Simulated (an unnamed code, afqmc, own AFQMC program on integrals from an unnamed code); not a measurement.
# Timings for AlSi2NH7: PBE, CCSD(T) and more

AlSi2NH7 has 11 atoms, and is taken here as neutral and with spin multiplicity 2. A run at the CCSD(T)/def2-QZVPP level (477 basis functions) needed 4.8 min in the unnamed code, on one NVIDIA H100 GPU and 1 thread of an AMD EPYC 7R13 (Zen 3).

Neighbour distances: Si–N 1.76 Å, Al–N 1.81 Å, Si–H 1.49 to 1.50 Å, Al–H 1.58 Å. Single points, run with the unnamed code. Settings: unrestricted.

| Method | Basis | Energy (hartree) | Correlation energy (hartree) | Wall time | Hardware | Notes |
| --- | --- | --- | --- | --- | --- | --- |
| PBE | def2-TZVP (184 functions) | −879.90836 | – | 8.5 s | 1 thread, AMD EPYC 7R13 (Zen 3) |  |
| r²SCAN | def2-TZVP (184 functions) | −880.31914 | – | 20 s | 1 thread, AMD EPYC 7R13 (Zen 3) |  |
| B3LYP | def2-TZVP (184 functions) | −880.50459 | – | 13 s | 1 thread, AMD EPYC 7R13 (Zen 3) |  |
| PBE0 | def2-TZVP (184 functions) | −879.99919 | – | 14 s | 1 thread, AMD EPYC 7R13 (Zen 3) |  |
| ωB97M-V | def2-TZVP (184 functions) | −880.33379 | – | 37 s | 1 thread, AMD EPYC 7R13 (Zen 3) |  |
| B2PLYP | def2-TZVP (184 functions) | −880.01938 | – | 17 s | 1 thread, AMD EPYC 7R13 (Zen 3) | 16 frozen orbitals |
| CCSD(T) | def2-TZVPP (255 functions) | −878.99314 | −0.60127 | 13 s | 1 × NVIDIA H100 + 1 thread, AMD EPYC 7R13 (Zen 3) | 16 frozen orbitals |
| CCSD(T) | def2-QZVPP (477 functions) | −879.05476 | −0.63411 | 4.8 min | 1 × NVIDIA H100 + 1 thread, AMD EPYC 7R13 (Zen 3) | 16 frozen orbitals |

No ratio to PBE/def2-TZVP is drawn for the higher levels, because of different hardware or settings or searches for a lower state.

The geometry is the same as above. Single point, computed with afqmc (an in-house AFQMC program). Settings: def2-TZVP (184 functions); unrestricted; 23 correlated electrons; integrals made beforehand. AFQMC/CISD (phaseless, with the CISD trial state; statistical error 0.45 millihartree) result: energy −878.97274 hartree.

Neighbour distances at the start: Si–N 1.79 to 1.81 Å, Al–N 1.85 Å, Si–H 1.41 to 1.53 Å, Al–H 1.64 to 1.65 Å. Geometry optimisation, run with the unnamed code. Settings: def2-SVP (103 functions); unrestricted. PBE0 took 36 s on one NVIDIA H100 GPU and 1 thread of an AMD EPYC 7R13 (Zen 3). Result: energy −879.64218 hartree, dipole 0.37 D.

The CCSD(T)/def2-QZVPP run was launched with `dft run in.yaml --threads 1 --pin off --events-out ev --progress --plain --max-ram 24576MiB --backend cuda --devices 0, --max-vram 18GiB`.

Each time is the wall time of a single run on a host shared with other jobs, which makes it rough. Other jobs may have used the GPU too. The unnamed code was a development build of December 2026, and later builds may differ in speed. Unless noted, its times include a search for a lower state from other starts. The results hold for the settings shown, and need not be converged.
